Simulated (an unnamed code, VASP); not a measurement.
# What r²SCAN cost for LiTlTe2

The system is a crystal of composition LiTlTe2. A relaxation of cell and atoms at the r²SCAN+rVV10 level (8 atoms, 6×4×4 k mesh) finished in 2.4 min in the unnamed code, on 4 threads of an Arm Neoverse V1.

Starting cell: 8 atoms, space group Pmn2_1, edges of 4.649, 9.037 and 6.343 Å, angles of 90°, 33.31 Å³ per atom. Relaxation of cell and atoms, run with the unnamed code. Settings: plane waves to 500 eV with PAW; a 6×4×4 k mesh; no spin polarisation. r²SCAN+rVV10 took 2.4 min on 4 threads of an Arm Neoverse V1. Result: relaxed volume 33.67 Å³/atom, gap 0.54 eV.

The cell is the same as at the start above. Single point with forces and stress, computed with VASP 6.6.1. Settings: plane waves to 750 eV with PAW (Li_sv, Te, Tl_d); a 6×4×4 k mesh; no spin polarisation; PBEsol. Result: gap 0.33 eV, pressure 0.0 GPa, largest force 0.006 eV/Å.

The r²SCAN+rVV10 run was launched with `dft run input.yaml --threads 4 --pin off --max-ram 4608MiB --backend cpu --events-out ev --progress --plain --runs-dir out`.

Times are wall-clock times, each measured once on a host shared with other jobs, which makes it rough. The times of the unnamed code are those of a development build of December 2026. Gaps are read on the k mesh, which can miss the band edges. The results hold for the settings shown, and need not be converged.
